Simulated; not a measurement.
# Timings for BSiNH3: PBE, CCSD(T) and more

BSiNH3 has 6 atoms, and is taken here as neutral and with spin multiplicity 2. A run at the CCSD(T)/def2-TZVPP level (146 basis functions) needed 43 s, on 2 threads of an Arm Neoverse V1. Every run below took under a minute.

Neighbour distances: Si–N 1.58 Å, B–N 1.38 Å, Si–H 1.51 Å, B–H 1.20 Å. Single points, run with an electronic-structure code. Settings: def2-TZVPP (146 functions); unrestricted. Hardware for each run: 2 threads of an Arm Neoverse V1.

| Method | Energy (hartree) | Correlation energy (hartree) | Wall time | Notes |
| --- | --- | --- | --- | --- |
| PBE-D4 | −370.62997 | – | 2.4 s |  |
| r²SCAN-D4 | −370.81103 | – | 6.0 s |  |
| B3LYP-D4 | −370.92189 | – | 3.1 s |  |
| PBE0-D4 | −370.65940 | – | 2.9 s |  |
| ωB97M-V | −370.82407 | – | 10 s |  |
| CCSD(T) | −370.25479 | −0.44468 | 43 s | 7 frozen orbitals |

No ratio to PBE-D4 is drawn for the higher levels, because of different settings or searches for a lower state. ⟨S²⟩ of the unrestricted determinant reaches 1.00, against 0.75 for a pure spin state. The T1 diagnostic reaches 0.050, so coupled cluster is less dependable here than usual.

The CCSD(T) run was launched with `dft run in.yaml --threads 2 --pin off --events-out ev --progress --plain --max-ram 4352MiB`.

Each time is the wall time of a single run on a host shared with other jobs, which makes it rough. The times of the program are those of a development build of December 2026. Unless noted, its times include a search for a lower state from other starts. Results belong to these settings; their convergence is not shown here.
